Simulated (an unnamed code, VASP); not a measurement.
# What r²SCAN cost for BeTeO4

The system is a periodic cell of composition BeTeO4. A relaxation of cell and atoms at the r²SCAN+rVV10 level (6 atoms, 6×6×6 k mesh) finished in 96 s in the unnamed code, on 2 threads of an Arm Neoverse V1.

Starting cell: 6 atoms, edges of 4.677 Å, angles of 115.9°, 106.7° and 106°, 13.00 Å³ per atom. Relaxation of cell and atoms, run with the unnamed code. Further output: fields on a grid. Settings: plane waves to 500 eV with PAW; a 6×6×6 k mesh; no spin polarisation. r²SCAN+rVV10 took 96 s on 2 threads of an Arm Neoverse V1. Result: relaxed volume 12.52 Å³/atom, gap 2.10 eV.

The cell is the same as at the start above. Single point with forces and stress, run with VASP 6.6.1. Settings: plane waves to 600 eV with PAW (Be, O, Te); a 6×6×6 k mesh; no spin polarisation; PBEsol. Result: gap 1.49 eV, pressure 0.7 GPa, largest force 0.181 eV/Å.

The r²SCAN+rVV10 run was launched with `dft run input.yaml --threads 2 --pin off --max-ram 2211MiB --backend cpu --events-out ev --progress --plain --runs-dir out`.

Each time is the wall time of a single run on a host shared with other jobs, which makes it rough. The unnamed code was a development build of December 2026, and later builds may differ in speed. Gaps are read on the k mesh, which can miss the band edges. The results hold for the settings shown, and need not be converged.
